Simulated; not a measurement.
# Timings for AlHO2: PBE, CCSD(T) and more

AlHO2 has 4 atoms, and is taken here as neutral and with spin multiplicity 3, which need not be its ground state. A run at the CCSD(T)/def2-TZVPP level (118 basis functions) finished in 17 s, on one NVIDIA H100 GPU and 2 threads of an AMD EPYC 7R13 (Zen 3).

Neighbour distances: Al–O 1.73 Å, Al–H 1.57 Å. Single points, computed with an electronic-structure code. Settings: unrestricted.

| Method | Basis | Energy (hartree) | Correlation energy (hartree) | Wall time | Hardware | Notes |
| --- | --- | --- | --- | --- | --- | --- |
| BLYP | def2-QZVPP (214 functions) | −393.48358 | – | 54 s | 1 thread, Arm Neoverse V2 |  |
| PBE | def2-QZVPP (214 functions) | −393.18938 | – | 49 s | 1 thread, Arm Neoverse V2 |  |
| B97M-V | def2-QZVPP (214 functions) | −393.38698 | – | 70 s | 1 thread, Arm Neoverse V2 |  |
| r²SCAN | def2-QZVPP (214 functions) | −393.39085 | – | 46 s | 1 thread, Arm Neoverse V2 |  |
| HF | def2-QZVPP (214 functions) | −392.30701 | – | 28 s | 1 thread, Arm Neoverse V2 |  |
| B3LYP | def2-QZVPP (214 functions) | −393.51384 | – | 19 s | 1 thread, Arm Neoverse V2 |  |
| PBE0 | def2-QZVPP (214 functions) | −393.20977 | – | 21 s | 1 thread, Arm Neoverse V2 |  |
| ωB97M-V | def2-QZVPP (214 functions) | −393.42935 | – | 62 s | 1 thread, Arm Neoverse V2 |  |
| B2PLYP | def2-QZVPP (214 functions) | −393.28898 | – | 46 s | 1 thread, Arm Neoverse V2 | 7 frozen orbitals |
| CCSD(T) | def2-TZVPP (118 functions) | −392.77882 | −0.48632 | 17 s | 1 × NVIDIA H100 + 2 threads, AMD EPYC 7R13 (Zen 3) | 7 frozen orbitals |

No ratio to PBE/def2-QZVPP is drawn for the higher levels, because of different hardware or settings or searches for a lower state.

The CCSD(T)/def2-TZVPP run was launched with `dft run in.yaml --threads 2 --pin off --events-out ev --progress --plain --max-ram 23808MiB --backend cuda --devices 0, --max-vram 18GiB`.

Times are wall-clock times, each measured once on a shared host, where other jobs can slow it. Other jobs may have used the GPU too. The program was a development build of December 2026, and later builds may differ in speed. Unless noted, its times include a search for a lower state from other starts. The results hold for the settings shown, and need not be converged.
